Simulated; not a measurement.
# CH3AlIn: results and run times by method

CH3AlIn (SMILES [Al][CH2][InH]) has 6 atoms, and is taken here as neutral and with spin multiplicity 2. A run at the r²SCAN-D4/def2-SVP level (73 basis functions) finished in 5.1 s, on 1 thread of an Intel Xeon Platinum 8259CL (Cascade Lake).

Neighbour distances: In–C 2.56 Å, Al–C 1.93 Å, In–H 2.12 Å, C–H 1.11 Å. Single points, computed with an electronic-structure code. Settings: unrestricted. Each run used 1 thread of an Intel Xeon Platinum 8259CL (Cascade Lake).
- r²SCAN-D4 (def2-SVP, 73 functions; no search from other starts; core potential): 5.1 s; energy −472.27748 hartree
- HF (STO-3G, 44 functions): 3.6 s; energy −5960.84951 hartree

No cost ratio is given, since the runs differ in settings.

The r²SCAN-D4/def2-SVP run was launched with `dft run input.yaml --threads 1 --pin off --max-ram 2610MiB --events-out events.jsonl --progress --plain --runs-dir runs`.

Each time is the wall time of a single run on a host shared with other jobs, which makes it rough. The program was a development build of December 2026, and later builds may differ in speed. Unless noted, its times include a search for a lower state from other starts. The results hold for the settings shown, and need not be converged.
